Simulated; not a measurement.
# The cost of calculations on InAlH4

InAlH4 has 6 atoms, and is taken here as neutral and with spin multiplicity 3, which need not be its ground state. A run at the CCSD(T)/def2-TZVPP level (148 basis functions) needed 60 s, on 2 threads of an Arm Neoverse V1. Every run below took under five minutes.

Neighbour distances: In–Al 2.71 Å, In–H 1.90 Å, Al–H 1.58 to 1.77 Å. Single points, computed with an electronic-structure code. Settings: unrestricted; core potential. Each run used 2 threads of an Arm Neoverse V1.

| Method | Basis | Energy (hartree) | Correlation energy (hartree) | Dipole (D) | Wall time | Notes |
| --- | --- | --- | --- | --- | --- | --- |
| PBE0 | def2-TZVPD (135 functions) | −434.75653 | – | 1.37 | 4.8 s | also forces |
| CCSD(T) | def2-TZVPP (148 functions) | −433.78547 | −0.39202 | – | 60 s | 9 frozen orbitals |

No cost ratio is given, since the runs differ in settings.

The CCSD(T)/def2-TZVPP run was launched with `dft run input.yaml --threads 2 --pin off --max-ram 4350MiB --events-out events.jsonl --progress --plain --runs-dir runs`.

Each time is the wall time of a single run on a shared host, where other jobs can slow it. The program was a development build of December 2026, and later builds may differ in speed. Unless noted, its times include a search for a lower state from other starts. Results belong to these settings; their convergence is not shown here.
